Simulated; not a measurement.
# How long does r²SCAN take for YbCl2?

The system is a slab of composition YbCl2. A run at the r²SCAN level (3 atoms, 9×9×1 k mesh) needed 18 s, on 2 threads of an Arm Neoverse V2. Every run below took under a minute.

Cell: 3 atoms, edges of 4.035, 4.035 and 32.000 Å, angles of 90°, 90° and 120°. Single points with forces, stress, bands on a path, populations and fields on a grid, run with an electronic-structure code. Settings: a 9×9×1 k mesh; no spin polarisation.

| Method | Basis | Gap (eV) | Largest force (eV/Å) | Wall time | Hardware | Notes |
| --- | --- | --- | --- | --- | --- | --- |
| PBE-D3(BJ) | PAW, 420 eV | 1.21 | 0.000 | 19 s | 2 threads, Intel Xeon 6975P-C (Granite Rapids) | also DOS and Bader charges |
| r²SCAN | PAW, 500 eV | 1.34 | 0.078 | 18 s | 2 threads, Arm Neoverse V2 |  |

No ratio is drawn from the two times, since the runs differ in hardware and settings.

The r²SCAN run was launched with `dft run input.yaml --threads 2 --pin off --max-ram 5632MiB --backend cpu --events-out ev --progress --plain --runs-dir out`.

Times are wall-clock times, each measured once on a shared host, where other jobs can slow it. The times of the program are those of a development build of December 2026. Gaps lie between the cell's highest filled and lowest empty level on the k mesh. The results hold for the settings shown, and need not be converged.
